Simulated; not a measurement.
# The cost of calculations on AlBNH6

AlBNH6 has 9 atoms, and is taken here with a charge of −1 and with spin multiplicity 1. A run at the r²SCAN-D4/def2-SVPD level (112 basis functions) took 1.5 s, on 2 threads of an Arm Neoverse V2. Every run below took under ten seconds.

Neighbour distances: Al–N 1.80 Å, N–H 1.02 Å, B–H 1.21 to 1.28 Å. No bond of normal length joins AlNH2 and BH4, which come within 2.41 Å. Single points, run with an electronic-structure code. Hardware for each run: 2 threads of an Arm Neoverse V2.

| Method | Basis | Energy (hartree) | Wall time | Notes |
| --- | --- | --- | --- | --- |
| r²SCAN-D4 | def2-SVPD (112 functions) | −325.44890 | 1.5 s | no search from other starts |
| HF | STO-3G (25 functions) | −320.43585 | 0.08 s |  |

No cost ratio is given, since the runs differ in settings.

The r²SCAN-D4/def2-SVPD run was launched with `dft run input.yaml --threads 2 --pin off --max-ram 4350MiB --events-out events.jsonl --progress --plain --runs-dir runs`.

Times are wall-clock times, each measured once on a shared host, where other jobs can slow it. The program was a development build of December 2026, and later builds may differ in speed. Unless noted, its times include a search for a lower state from other starts. The results hold for the settings shown, and need not be converged.
